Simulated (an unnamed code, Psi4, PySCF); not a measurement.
# The cost of calculations on TaF5

TaF5 (SMILES [F][Ta]([F])([F])([F])[F]) has 6 atoms, and is taken here as neutral and with spin multiplicity 1. A run at the MP2/def2-QZVPP level (366 basis functions) finished in 8.0 s in the unnamed code, on 4 threads of an Intel Xeon Platinum 8488C (Sapphire Rapids).

Neighbour distances: Ta–F 1.85 to 1.88 Å. Single points, computed with the unnamed code. Settings: core potential. Each run used 4 threads of an Intel Xeon Platinum 8488C (Sapphire Rapids).

| Method | Basis | Energy (hartree) | Correlation energy (hartree) | HOMO–LUMO gap (eV) | Wall time | Notes |
| --- | --- | --- | --- | --- | --- | --- |
| BLYP-D4 | def2-TZVPP | −556.80611 | – | 6.98 | 1.1 s |  |
| revPBE-D4 | def2-TZVPP | −556.73113 | – | 6.99 | 1.1 s |  |
| B97M-V | def2-TZVPP | −556.66018 | – | 7.75 | 3.6 s |  |
| r²SCAN-D4 | def2-TZVPP | −556.67285 | – | 7.59 | 2.3 s | also forces |
| CAM-B3LYP-D4 | def2-TZVPP | −556.68562 | – | 12.57 | 2.0 s |  |
| HSE06-D4 | def2-TZVPP | −556.32146 | – | 9.04 | 1.6 s |  |
| PBE0-D4 | def2-TZVPP | −556.34241 | – | 9.85 | 1.5 s |  |
| B2PLYP | def2-TZVPP | −556.46608 | – | – | 3.0 s | 5 frozen orbitals |
| MP2 | def2-QZVPP (366 functions) | −556.01668 | −1.82337 | – | 8.0 s | 5 frozen orbitals |
| RPA@PBE | def2-TZVPP | −556.46918 | −2.42000 | – | 3.7 s | 5 frozen orbitals |
| CCSD(T) | def2-TZVPP | −555.85551 | −1.68650 | – | 1.9 min | 5 frozen orbitals |

At the same numerical settings on the same kind of machine, B2PLYP/def2-TZVPP took about 2.6 times as long as BLYP-D4/def2-TZVPP, RPA@PBE/def2-TZVPP about 3.2 times and CCSD(T)/def2-TZVPP about 100 times. No ratio to BLYP-D4/def2-TZVPP is drawn for r²SCAN-D4/def2-TZVPP or MP2/def2-QZVPP, since the runs differ in settings.

Neighbour distances: Ta–F 1.85 to 1.88 Å. Single points, computed with the unnamed code. Settings: def2-TZVPP; core potential.

| Method | Energy (hartree) | Wall time | Hardware | Notes |
| --- | --- | --- | --- | --- |
| PBE-D4 | −556.40786 | 1.9 s | 8 threads, Intel Xeon Platinum 8259CL (Cascade Lake) | also forces |
| B2PLYP | −556.46631 | 1.5 s | 1 × NVIDIA H100 + 2 threads, AMD EPYC 7R13 (Zen 3) |  |
| MP2 | −555.82103 | 1.3 s | 1 × NVIDIA H100 + 2 threads, AMD EPYC 7R13 (Zen 3) |  |
| CCSD(T) | −555.85550 | 2.3 s | 1 × NVIDIA H100 + 2 threads, AMD EPYC 7R13 (Zen 3) |  |

No ratio to PBE-D4 is drawn for B2PLYP, MP2 or CCSD(T), since the runs differ in hardware and settings.

Neighbour distances: Ta–F 1.85 to 1.88 Å. Single points, computed with Psi4 1.11. Settings: def2-SVP (102 functions); core potential.

| Method | Energy (hartree) | Correlation energy (hartree) | HOMO–LUMO gap (eV) | Notes |
| --- | --- | --- | --- | --- |
| PBE | −555.76810 | – | 6.80 | also forces |
| r²SCAN | −556.02218 | – | 7.38 | also forces |
| HF | −553.49845 | – | 18.91 | also forces |
| PBE0 | −555.69845 | – | 9.63 |  |
| B2PLYP | −555.68303 | – | – | 5 frozen orbitals; density fitting for correlation |
| MP2 | −554.72433 | −1.22588 | – | 5 frozen orbitals |
| MP3 | −554.68055 | −1.18210 | – | 5 frozen orbitals |
| CCSD | −554.70893 | −1.21048 | – | 5 frozen orbitals |

MP2 gives 101 % of the correlation energy of CCSD.

The geometry is the same as just above. Single points, run with PySCF 2.14.0. Settings: def2-SVP (102 functions); core potential.

| Method | Energy (hartree) | Correlation energy (hartree) | HOMO–LUMO gap (eV) | Notes |
| --- | --- | --- | --- | --- |
| PBE | −555.76810 | – | 6.80 |  |
| r²SCAN | −556.02232 | – | 7.38 |  |
| ωB97M-V | −555.97636 | – | 14.47 |  |
| B2PLYP | −555.68298 | – | – | 5 frozen orbitals |
| CCSD(T) | −554.73986 | −1.24140 | – | 5 frozen orbitals |

The MP2/def2-QZVPP run was launched with `dft run in.yaml --threads 4 --pin off --events-out ev --progress --plain --max-ram 10444MiB`.

Each time is the wall time of a single run on a host shared with other jobs, which makes it rough. Other jobs may have used the GPU too. The times of the unnamed code are those of a development build of December 2026. Unless noted, its times include a search for a lower state from other starts. The results hold for the settings shown, and need not be converged.
